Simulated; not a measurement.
# C3H5AlO: results and run times by method

C3H5AlO (SMILES C#C[O][AlH][CH3]) has 10 atoms, and is taken here as neutral and with spin multiplicity 1. A run at the CCSD(T)/def2-TZVPP level (236 basis functions) finished in 9.4 min, on 2 threads of an Arm Neoverse V1. Every run below took under ten minutes.

Neighbour distances include: Al–O 1.73 Å, Al–C 1.93 Å, C–O 1.28 Å, C–C 1.20 Å. Single points, computed with an electronic-structure code. Hardware for each run: 2 threads of an Arm Neoverse V1.

| Method | Basis | Energy (hartree) | Correlation energy (hartree) | HOMO–LUMO gap (eV) | Dipole (D) | Wall time | Notes |
| --- | --- | --- | --- | --- | --- | --- | --- |
| LDA | def2-TZVPP (236 functions) | −432.34265 | – | 3.77 | – | 1.8 s |  |
| revPBE-D4 | def2-TZVPP (236 functions) | −434.94066 | – | 3.81 | – | 2.9 s |  |
| B97M-V | def2-TZVPP (236 functions) | −434.95899 | – | 4.14 | – | 14 s |  |
| r²SCAN-D4 | def2-TZVPP (236 functions) | −434.89800 | – | 4.35 | 2.46 | 7.5 s | also forces |
| HSE06-D4 | def2-TZVPP (236 functions) | −434.67807 | – | 5.02 | – | 4.7 s |  |
| PBE0-D4 | def2-TZVPP (236 functions) | −434.69484 | – | 5.79 | – | 4.3 s |  |
| ωB97X-V | def2-TZVPP (236 functions) | −434.93051 | – | 10.06 | – | 12 s |  |
| B2PLYP | def2-TZVPP (236 functions) | −434.76624 | – | – | – | 8.5 s | 9 frozen orbitals |
| MP2 | def2-QZVPP (448 functions) | −434.21447 | −0.84100 | – | – | 32 s | 9 frozen orbitals |
| RPA@PBE | def2-TZVPP (236 functions) | −434.58075 | −1.27686 | – | – | 9.5 s | 9 frozen orbitals |
| CCSD(T) | def2-TZVPP (236 functions) | −434.20810 | −0.85068 | – | – | 9.4 min | 9 frozen orbitals |

At the same numerical settings on the same kind of machine, B2PLYP/def2-TZVPP took about 4.7 times as long as LDA/def2-TZVPP, RPA@PBE/def2-TZVPP about 5.3 times and CCSD(T)/def2-TZVPP about 310 times. No ratio to LDA/def2-TZVPP is drawn for r²SCAN-D4/def2-TZVPP or MP2/def2-QZVPP, since the runs differ in settings.

The CCSD(T)/def2-TZVPP run was launched with `dft run in.yaml --threads 2 --pin off --events-out ev --progress --plain --max-ram 4352MiB`.

Each time is the wall time of a single run on a host shared with other jobs, which makes it rough. The times of the program are those of a development build of December 2026. Unless noted, its times include a search for a lower state from other starts. The results hold for the settings shown, and need not be converged.
